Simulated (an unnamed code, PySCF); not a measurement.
# C3H7FO2Si at 3 levels of theory: results, times and hardware

C3H7FO2Si (SMILES FC[SiH]1OCCO1) has 14 atoms, and is taken here as neutral and with spin multiplicity 1. An NMR calculation at the PBE0/pcSseg-1 level (161 basis functions) needed 28 s in PySCF, on 1 thread of an Arm Neoverse N1.

Neighbour distances include: Si–O 1.64 Å, Si–C 1.90 Å, C–F 1.38 Å, C–O 1.40 Å. NMR calculations, computed with PySCF 2.14.0 (with in-house routines). Settings: density fitting. Each one ran with 1 thread of an Arm Neoverse N1.

| Method | Basis | Mean C shielding (ppm) | Mean H shielding (ppm) | HOMO–LUMO gap (eV) | Wall time | Notes |
| --- | --- | --- | --- | --- | --- | --- |
| KT2 | Sadlej pVTZ (239 functions) | 128.9 | 27.13 | 5.80 | 99 s |  |
| PBE0 | pcSseg-1 (161 functions) | 117.5 | 27.20 | 8.84 | 28 s | also field gradients |

No cost ratio is given, since the runs differ in settings.

Neighbour distances include: Si–O 1.64 Å, Si–C 1.90 Å, C–F 1.38 Å, C–O 1.40 Å. Single point, computed with the unnamed code. Settings: def2-SVP (137 functions); no search from other starts. r²SCAN-D4 result: energy −657.76752 hartree.

The r²SCAN-D4/def2-SVP run was launched with `dft run input.yaml --threads 4 --pin off --max-ram 7830MiB --events-out events.jsonl --progress --plain --runs-dir runs`.

Times are wall-clock times, each measured once on a host shared with other jobs, which makes it rough. The unnamed code was a development build of December 2026. Results belong to these settings; their convergence is not shown here.
